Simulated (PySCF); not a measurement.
C6H8O3: results and run times by method

C6H8O3 (SMILES COCC1=CC1OC=O) has 17 atoms, and is taken here as neutral and with spin multiplicity 1. An NMR calculation at the PBE0/pcSseg-1 level (193 basis functions) took 80 s in PySCF, on 1 thread of an Intel Xeon at 2.5 GHz. Every run below took under five minutes.

Neighbour distances: C–O 1.20 to 1.44 Å, C–C 1.31 to 1.47 Å, C–H 1.09 to 1.11 Å. TDDFT calculation with polarisability, run with PySCF 2.14.0 (with in-house routines). Settings: def2-SVPD (253 functions); density fitting; continuum solvent, tetrahydrofuran. CAM-B3LYP (6 singlets) took 2.3 min on 1 thread of an Intel Xeon at 2.5 GHz. Result: lowest singlet excitation 5.94 eV, HOMO–LUMO gap 10.00 eV.

The geometry is the same as above. NMR calculation, run with PySCF 2.14.0 (with in-house routines). Settings: pcSseg-1 (193 functions); density fitting; continuum solvent, tetrahydrofuran. PBE0 took 80 s on 1 thread of an Intel Xeon at 2.5 GHz. Result: mean C shielding 84.1 ppm, mean H shielding 26.37 ppm, HOMO–LUMO gap 7.47 eV.

Each time is the wall time of a single run on a host shared with other jobs, which makes it rough. The results hold for the settings shown, and need not be converged.
